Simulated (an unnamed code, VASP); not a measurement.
# Timings for In10Ga2Sb2As10: HSE06

The system is an interface cell of composition In10Ga2Sb2As10. A run at the HSE06 level (24 atoms, 4×4×1 k mesh) took 24 s in the unnamed code, on one NVIDIA GB200 GPU and 8 threads of an Arm Neoverse V2.

Cell: 24 atoms, edges of 4.304, 4.304 and 42.264 Å, angles of 90°, 90° and 120°. Single point with forces, populations and analysis of states, run with the unnamed code. Settings: plane waves to 420 eV with PAW; a 4×4×1 k mesh; no spin polarisation. HSE06 took 24 s on one NVIDIA GB200 GPU and 8 threads of an Arm Neoverse V2. Result: no gap, largest force 0.034 eV/Å.

The cell is the same as above. Single point with forces, stress and fields on a grid, run with VASP 6.6.1. Settings: plane waves to 400 eV with PAW (As, Ga_d, In_d, Sb); a 6×6×1 k mesh; no spin polarisation; PBEsol. Result: gap 0.26 eV, largest force 0.011 eV/Å.

The HSE06 run was launched with `dft run in.yaml --threads 8 --pin off --max-ram 118750MiB --runs-dir r --events-out ev --progress --plain --backend cuda --devices 0, --max-vram 170GiB`.

Each time is the wall time of a single run on a shared host, where other jobs can slow it. Other jobs may have used the GPU too. The times of the unnamed code are those of a development build of December 2026. Gaps lie between the cell's highest filled and lowest empty level on the k mesh. The results hold for the settings shown, and need not be converged.
